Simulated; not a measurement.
What PBE and RPA@PBE cost for C20H4ClCrF8N4

C20H4ClCrF8N4 has 38 atoms, and is taken here as neutral and with spin multiplicity 2. A run at the RPA@PBE/def2-SVP level (517 basis functions) finished in 20 s, on one NVIDIA H100 GPU and 2 threads of an AMD EPYC 7R13 (Zen 3), building on an earlier run. Every run below took under a minute.

Neighbour distances include: Cr–Cl 2.17 Å, Cr–N 2.02 to 2.04 Å, C–F 1.33 Å, C–N 1.38 to 1.39 Å. Single points, run with an electronic-structure code. Settings: unrestricted; no search from other starts; started from an earlier run. Hardware for each run: one NVIDIA H100 GPU and 2 threads of an AMD EPYC 7R13 (Zen 3).

Method     Basis                     Energy (hartree)  Correlation energy (hartree)  Wall time  Notes
BLYP-D4    def2-SVP (517 functions)  −3285.26215       –                             11 s       density fitting
PBE-D4     def2-SVP (517 functions)  −3283.24392       –                             9.5 s      density fitting
r²SCAN-D4  def2-SVP (517 functions)  −3284.56239       –                             15 s       density fitting
HF         STO-3G (191 functions)    −3236.96480       –                             6.5 s
PBE0-D4    def2-SVP (517 functions)  −3283.26610       –                             14 s       density fitting
ωB97M-V    def2-SVP (517 functions)  −3284.83662       –                             46 s       density fitting
MP2        def2-SVP (517 functions)  −3279.04629       −4.93147                      29 s       42 frozen orbitals
RPA@PBE    def2-SVP (517 functions)  −3281.29093       −7.62426                      20 s       42 frozen orbitals

No ratio to PBE-D4/def2-SVP is drawn for the higher levels, because of different settings or a start from an earlier run. ⟨S²⟩ of the unrestricted determinant reaches 4.70, against 0.75 for a pure spin state.

The RPA@PBE/def2-SVP run was launched with:
    dft run in.yaml --threads 2 --pin off --events-out ev --progress --plain --max-ram 20480MiB --backend cuda --devices 0, --max-vram 18GiB

Times are wall-clock times, each measured once on a shared host, where other jobs can slow it. Other jobs may have used the GPU too. The times of the program are those of a development build of December 2026. Results belong to these settings; their convergence is not shown here.
